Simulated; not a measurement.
# LiVF6: results and run times by method

The system is a crystal of composition LiVF6. A relaxation of cell and atoms at the r²SCAN level (8 atoms, 6×6×6 k mesh) needed 4.8 min, on 1 thread of an Arm Neoverse V2. Every run below took under five minutes.

Starting cell: 8 atoms, space group C2/m, edges of 5.395, 5.395 and 5.367 Å, angles of 119.8°, 119.8° and 60.8°, 13.93 Å³ per atom. Relaxations of cell and atoms, run with an electronic-structure code. Settings: a 6×6×6 k mesh; no spin polarisation. Each run used 1 thread of an Arm Neoverse V2.

| Method | Basis | Relaxed volume (Å³/atom) | Gap (eV) | Wall time |
| --- | --- | --- | --- | --- |
| PBE | PAW, 420 eV | 14.26 | 3.02 | 2.3 min |
| r²SCAN | PAW, 500 eV | 12.64 | 3.43 | 4.8 min |

No ratio is drawn from the two times, since the runs differ in settings.

The r²SCAN run was launched with `dft run input.yaml --threads 1 --pin off --max-ram 2560MiB --backend cpu --events-out ev --progress --plain --runs-dir out`.

Times are wall-clock times, each measured once on a shared host, where other jobs can slow it. The program was a development build of December 2026, and later builds may differ in speed. Gaps are read on the k mesh, which can miss the band edges. Results belong to these settings; their convergence is not shown here.
